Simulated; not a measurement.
# BGeHF: results and run times by method

BGeHF has 4 atoms, and is taken here with a charge of +1 and with spin multiplicity 5, which need not be its ground state. A run at the RPA@PBE/cc-pVDZ level (60 basis functions) finished in 9.0 s, on 1 thread of an Intel Xeon Platinum 8259CL (Cascade Lake).

Neighbour distances: Ge–F 1.74 Å, B–Ge 1.90 Å, Ge–H 1.53 Å. Single points, run with an electronic-structure code. Settings: cc-pVDZ (60 functions); unrestricted. Each one ran with 1 thread of an Intel Xeon Platinum 8259CL (Cascade Lake).

| Method | Energy (hartree) | Correlation energy (hartree) | Wall time | Notes |
| --- | --- | --- | --- | --- |
| PBE | −2201.20684 | – | 8.5 s |  |
| r²SCAN | −2201.59093 | – | 21 s | also forces |
| HF | −2199.47143 | – | 10 s |  |
| B3LYP | −2201.68388 | – | 3.4 s |  |
| HSE06 | −2201.24590 | – | 5.5 s |  |
| r²SCAN0 | −2201.54386 | – | 7.0 s |  |
| B2PLYP | −2201.11623 | – | 12 s | 16 frozen orbitals |
| RPA@PBE | −2199.94399 | −0.53262 | 9.0 s | 16 frozen orbitals |

No ratio to PBE is drawn for the higher levels, because of different settings or searches for a lower state.

The RPA@PBE run was launched with `dft run in.yaml --threads 1 --pin off --events-out ev --progress --plain --max-ram 2393MiB`.

Each time is the wall time of a single run on a shared host, where other jobs can slow it. The times of the program are those of a development build of December 2026. Unless noted, its times include a search for a lower state from other starts. Results belong to these settings; their convergence is not shown here.
